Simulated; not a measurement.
Timings for SnHBrF: LDA, CCSD(T) and more

SnHBrF (SMILES [F][SnH][Br]) has 4 atoms, and is taken here as neutral and with spin multiplicity 2. A run at the CCSD(T)/def2-TZVPP level (143 basis functions) took 73 s, on 4 threads of an Intel Xeon Platinum 8259CL (Cascade Lake). Every run below took under five minutes.

Neighbour distances: Sn–Br 2.48 Å, Sn–F 1.92 Å, Sn–H 1.74 Å. Single points, computed with an electronic-structure code. Settings: unrestricted; core potential. Each run used 4 threads of an Intel Xeon Platinum 8259CL (Cascade Lake).

Method     Basis                       Energy (hartree)  Correlation energy (hartree)  Dipole (D)  Wall time  Notes
LDA        def2-TZVPP (143 functions)  −2884.45814       –                             –           1.0 s
revPBE-D4  def2-TZVPP (143 functions)  −2888.79578       –                             –           1.6 s
B97M-V     def2-TZVPP (143 functions)  −2888.49741       –                             –           4.9 s
r²SCAN-D4  def2-TZVPP (143 functions)  −2889.02466       –                             2.76        3.6 s      also forces
HSE06-D4   def2-TZVPP (143 functions)  −2888.60891       –                             –           2.7 s
PBE0-D4    def2-TZVPP (143 functions)  −2888.60994       –                             –           2.4 s
ωB97X-V    def2-TZVPP (143 functions)  −2888.70229       –                             –           6.0 s
PBE-QIDH   def2-TZVPP (143 functions)  −2888.08616       –                             –           3.5 s      14 frozen orbitals
MP2        def2-QZVPP (258 functions)  −2887.33040       −1.37952                      –           9.0 s      14 frozen orbitals
RPA@PBE    def2-TZVPP (143 functions)  −2887.04936       −1.21601                      –           3.6 s      14 frozen orbitals
CCSD(T)    def2-TZVPP (143 functions)  −2886.74673       −0.85304                      –           73 s       14 frozen orbitals

No ratio to LDA/def2-TZVPP is drawn for the higher levels, because of different settings or searches for a lower state.

The CCSD(T)/def2-TZVPP run was launched with:
    dft run in.yaml --threads 4 --pin off --events-out ev --progress --plain --max-ram 10444MiB

Each time is the wall time of a single run on a shared host, where other jobs can slow it. The times of the program are those of a development build of December 2026. Unless noted, its times include a search for a lower state from other starts. The results hold for the settings shown, and need not be converged.
